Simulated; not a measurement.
# Timings for C2OS: BLYP, CCSD(T) and more

C2OS (SMILES O=C=C=S) has 4 atoms, and is taken here as neutral and with spin multiplicity 1. A run at the CCSD(T)/def2-TZVPP level (135 basis functions) needed 33 s, on 2 threads of an Arm Neoverse V1.

Neighbour distances: C–S 1.57 Å, C–O 1.17 Å, C–C 1.29 Å. Single points, computed with an electronic-structure code. Hardware for each run: 2 threads of an Arm Neoverse V1.

| Method | Basis | Energy (hartree) | Correlation energy (hartree) | HOMO–LUMO gap (eV) | Dipole (D) | Wall time | Notes |
| --- | --- | --- | --- | --- | --- | --- | --- |
| BLYP-D4 | def2-TZVPP (135 functions) | −549.59429 | – | – | – | 4.1 s |  |
| revPBE-D4 | def2-TZVPP (135 functions) | −549.50753 | – | – | – | 4.3 s |  |
| B97M-V | def2-TZVPP (135 functions) | −549.47987 | – | – | – | 16 s |  |
| r²SCAN-D4 | def2-TZVPP (135 functions) | −549.49430 | – | – | 0.83 | 9.0 s | also forces |
| HSE06-D4 | def2-TZVPP (135 functions) | −549.27440 | – | 0.81 | – | 5.5 s |  |
| PBE0-D4 | def2-TZVPP (135 functions) | −549.28847 | – | 1.58 | – | 3.7 s |  |
| ωB97X-V | def2-TZVPP (135 functions) | −549.47818 | – | 5.98 | – | 13 s |  |
| B2PLYP | def2-TZVPP (135 functions) | −549.36579 | – | – | – | 6.0 s | 8 frozen orbitals |
| MP2 | def2-QZVPP (241 functions) | −548.84521 | −0.73844 | – | – | 17 s | 8 frozen orbitals |
| CCSD(T) | def2-TZVPP (135 functions) | −548.82776 | −0.73814 | – | – | 33 s | 8 frozen orbitals |

With matching settings and hardware, PBE0-D4/def2-TZVPP took about 0.90 times as long as BLYP-D4/def2-TZVPP, B2PLYP/def2-TZVPP about 1.5 times and CCSD(T)/def2-TZVPP about 8.0 times. A ratio under one can come from fewer iterations or a quieter host. No ratio to BLYP-D4/def2-TZVPP is drawn for r²SCAN-D4/def2-TZVPP or MP2/def2-QZVPP, since the runs differ in settings.

The CCSD(T)/def2-TZVPP run was launched with `dft run in.yaml --threads 2 --pin off --events-out ev --progress --plain --max-ram 4352MiB`.

Each time is the wall time of a single run on a host shared with other jobs, which makes it rough. The program was a development build of December 2026, and later builds may differ in speed. Unless noted, its times include a search for a lower state from other starts. The results hold for the settings shown, and need not be converged.
